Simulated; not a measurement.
# C4H3FN2O: results and run times by method

C4H3FN2O (SMILES O=Cn1cc(F)cn1) has 11 atoms, and is taken here as neutral and with spin multiplicity 1. A run at the r²SCAN-D4/def2-SVP level (127 basis functions) finished in 4.8 s, on 2 threads of an Arm Neoverse N1. Every run below took under ten seconds.

Neighbour distances include: C–F 1.33 Å, C–O 1.19 Å, N–N 1.34 Å, C–N 1.31 to 1.38 Å. Single points, computed with an electronic-structure code. Hardware for each run: 2 threads of an Arm Neoverse N1.
- r²SCAN-D4 (def2-SVP, 127 functions; no search from other starts): 4.8 s; energy −438.21298 hartree
- HF (STO-3G, 43 functions): 0.45 s; energy −430.66000 hartree

No ratio is drawn from the two times, since the runs differ in settings.

The r²SCAN-D4/def2-SVP run was launched with `dft run input.yaml --threads 2 --pin off --max-ram 4350MiB --events-out events.jsonl --progress --plain --runs-dir runs`.

Times are wall-clock times, each measured once on a host shared with other jobs, which makes it rough. The times of the program are those of a development build of December 2026. Unless noted, its times include a search for a lower state from other starts. The results hold for the settings shown, and need not be converged.
